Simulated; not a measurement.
# What PBE and PBE0 cost for Si4O4

Si4O4 has 8 atoms, and is taken here as neutral and with spin multiplicity 3, which need not be its ground state. A run at the PBE0-D4/def2-TZVP level (272 basis functions) needed 35 s, on 4 threads of an Arm Neoverse V2.

Neighbour distances: Si–O 1.68 Å. Single points, run with an electronic-structure code. Settings: def2-TZVP (272 functions); unrestricted; no search from other starts. Each run used 4 threads of an Arm Neoverse V2.

| Method | Energy (hartree) | Wall time | Notes |
| --- | --- | --- | --- |
| PBE-D4 | −1458.34622 | 11 s | started from an earlier run |
| r²SCAN-D4 | −1458.96739 | 59 s | started from an earlier run |
| PBE0-D4 | −1458.41056 | 35 s |  |

No ratio to PBE-D4 is drawn for r²SCAN-D4 or PBE0-D4, because of different settings or a start from an earlier run.

The PBE0-D4 run was launched with `dft run in.yaml --threads 4 --pin off --events-out ev --progress --plain --max-ram 4787MiB`.

Times are wall-clock times, each measured once on a host shared with other jobs, which makes it rough. The program was a development build of December 2026, and later builds may differ in speed. Results belong to these settings; their convergence is not shown here.
